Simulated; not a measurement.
# CrCd16Si15P32 at 2 levels of theory: results, times and hardware

The system is a supercell of composition CrCd16Si15P32 with a charge of −1 per cell. A run at the HSE06 level (64 atoms, 1×1×1 shifted k mesh) finished in 77 s, on one NVIDIA GB300 GPU and 8 threads of an Arm Neoverse V2.

Cell: 64 atoms, edges of 11.289, 11.289 and 10.501 Å, angles of 90°, 20.91 Å³ per atom. Single point with forces, populations and analysis of states, computed with an electronic-structure code. Settings: plane waves to 420 eV with PAW; a 1×1×1 shifted k mesh; spin-polarised; symmetry off. HSE06 took 77 s on one NVIDIA GB300 GPU and 8 threads of an Arm Neoverse V2. Result: largest force 0.672 eV/Å.

At one k point in this cell, the results of HSE06 may be off. The forces show that the atoms are well away from equilibrium.

Starting cell: 64 atoms, edges of 11.289, 11.289 and 10.501 Å, angles of 90°, 20.91 Å³ per atom. Its atoms' positions may differ from those above. Relaxation of the atoms, run with an electronic-structure code. Further output: populations. Settings: plane waves to 420 eV with PAW; a 1×1×1 shifted k mesh; spin-polarised; symmetry off. PBEsol took 13 s on one NVIDIA GB300 GPU and 8 threads of an Arm Neoverse V2. Result: gap 0.40 eV, net moment 3.00 μB.

The HSE06 run was launched with `dft run in.yaml --threads 8 --pin off --max-ram 118750MiB --runs-dir r --events-out ev --progress --plain --backend cuda --devices 0,`.

Times are wall-clock times, each measured once on a host shared with other jobs, which makes it rough. Other jobs may have used the GPU too. The times of the program are those of a development build of December 2026. With spin, its times can include a search for a lower state. Gaps lie between the cell's highest filled and lowest empty level on the k mesh. Results belong to these settings; their convergence is not shown here.
